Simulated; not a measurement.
# C5H8ClF at 3 levels of theory: results, times and hardware

C5H8ClF (SMILES FC1CCCC1Cl) has 15 atoms, and is taken here as neutral and with spin multiplicity 1. A run at the CCSD(T)/def2-SVP level (142 basis functions) needed 75 s, on 2 threads of an Intel Xeon at 2.5 GHz (Skylake/Cascade Lake). Every run below took under five minutes.

Neighbour distances: C–Cl 1.82 Å, C–F 1.40 Å, C–C 1.53 to 1.56 Å, C–H 1.10 Å. Single points, run with an electronic-structure code. Hardware for each run: 2 threads of an Intel Xeon at 2.5 GHz (Skylake/Cascade Lake).
- MP2 (def2-TZVPP, 340 functions; 11 frozen orbitals): 42 s; energy −754.35048 hartree, correlation energy −1.28497 hartree
- CCSD(T) (def2-SVP, 142 functions; 11 frozen orbitals): 75 s; energy −753.68256 hartree, correlation energy −1.11147 hartree

No ratio is drawn from the two times, since the runs differ in settings.

Another geometry was used too. Neighbour distances: C–Cl 1.78 Å, C–F 1.38 Å, C–C 1.53 to 1.54 Å, C–H 1.09 Å. Single point, run with an electronic-structure code. Settings: def2-SVP (142 functions); no search from other starts. r²SCAN-D4 took 7.8 s on 2 threads of an Intel Xeon at 2.5 GHz (Skylake/Cascade Lake). Result: energy −754.83777 hartree, HOMO–LUMO gap 7.07 eV.

The CCSD(T)/def2-SVP run was launched with `dft run input.yaml --threads 2 --pin off --max-ram 5220MiB --events-out events.jsonl --progress --plain --runs-dir runs`.

Each time is the wall time of a single run on a host shared with other jobs, which makes it rough. The program was a development build of December 2026, and later builds may differ in speed. Unless noted, its times include a search for a lower state from other starts. Results belong to these settings; their convergence is not shown here.
